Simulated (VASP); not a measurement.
# What PBE and r²SCAN cost for Ga3As4Se

The system is a crystal of composition Ga3As4Se. A run at the r²SCAN level (8 atoms, 6×6×6 k mesh) took 5.4 min in VASP, with 1 MPI rank on an AMD EPYC (Zen 5). Every run below took under ten minutes.

Cell: 8 atoms, space group Pm-3m, edges of 5.432 Å, angles of 90°, 20.03 Å³ per atom. Single points, computed with VASP 6.6.1. Settings: a 6×6×6 k mesh; no spin polarisation. Each one ran with 1 MPI rank on an AMD EPYC (Zen 5).
- PBE (plane waves to 500 eV with PAW (As, Ga_d, Se)): 73 s; no gap, pressure 0.2 GPa
- r²SCAN (plane waves to 550 eV with PAW (As, Ga_d, Se)): 5.4 min; no gap, pressure −2.4 GPa

No ratio is drawn from the two times, since the runs differ in settings. The time of r²SCAN includes a first step with PBE, which took 96 s.

Each step of the r²SCAN run was launched with `mpirun -np 1 vasp_std > vasp.out`.

Times are wall-clock times, each measured once on a shared host, where other jobs can slow it. The results hold for the settings shown, and need not be converged.
